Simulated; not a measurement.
# The cost of calculations on CNaOS

CNaOS (SMILES O=C=S.[Na+]) has 4 atoms, and is taken here with a charge of +1 and with spin multiplicity 1. A run at the CCSD(T)/def2-TZVPPD level (163 basis functions) took 7.5 s, on 2 threads of an Intel Xeon 6975P-C (Granite Rapids). Every run below took under ten seconds.

Neighbour distances: C–S 1.53 Å, C–O 1.17 Å. No bond of normal length joins Na and COS, which come within 3.32 Å. Single points, computed with an electronic-structure code. Settings: def2-TZVPPD (163 functions). Hardware for each run: 2 threads of an Intel Xeon 6975P-C (Granite Rapids).
- PBE-D4: 0.95 s; energy −673.29806 hartree
- r²SCAN-D4: 1.6 s; energy −673.59043 hartree
- B3LYP-D4: 1.6 s; energy −673.73040 hartree
- PBE0-D4: 1.2 s; energy −673.33421 hartree, HOMO–LUMO gap 5.68 eV
- ωB97M-V: 3.7 s; energy −673.63415 hartree
- CCSD(T) (8 frozen orbitals): 7.5 s; energy −672.77003 hartree, correlation energy −0.74850 hartree

With matching settings and hardware, ωB97M-V took about 2.3 times as long as r²SCAN-D4, and CCSD(T) about 4.7 times.

The CCSD(T) run was launched with `dft run in.yaml --threads 2 --pin off --events-out ev --progress --plain --max-ram 5222MiB`.

Each time is the wall time of a single run on a shared host, where other jobs can slow it. The program was a development build of December 2026, and later builds may differ in speed. Unless noted, its times include a search for a lower state from other starts. The results hold for the settings shown, and need not be converged.
